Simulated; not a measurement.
# Timings for C3H9NaSi: HF and r²SCAN

C3H9NaSi has 14 atoms, and is taken here as neutral and with spin multiplicity 1. A run at the r²SCAN-D4/def2-SVP level (120 basis functions) needed 6.0 s, on 2 threads of an Intel Xeon at 2.5 GHz (Skylake/Cascade Lake). Every run below took under ten seconds.

Neighbour distances include: Na–Si 2.83 Å, Si–C 1.90 Å, Na–C 2.84 Å, C–C 1.52 Å. Single points, run with an electronic-structure code. Each run used 2 threads of an Intel Xeon at 2.5 GHz (Skylake/Cascade Lake).
- r²SCAN-D4 (def2-SVP, 120 functions; no search from other starts): 6.0 s; energy −571.01716 hartree
- HF (STO-3G, 42 functions): 0.57 s; energy −562.74801 hartree

No cost ratio is given, since the runs differ in settings.

The r²SCAN-D4/def2-SVP run was launched with `dft run input.yaml --threads 2 --pin off --max-ram 4350MiB --events-out events.jsonl --progress --plain --runs-dir runs`.

Times are wall-clock times, each measured once on a shared host, where other jobs can slow it. The program was a development build of December 2026, and later builds may differ in speed. Unless noted, its times include a search for a lower state from other starts. Results belong to these settings; their convergence is not shown here.
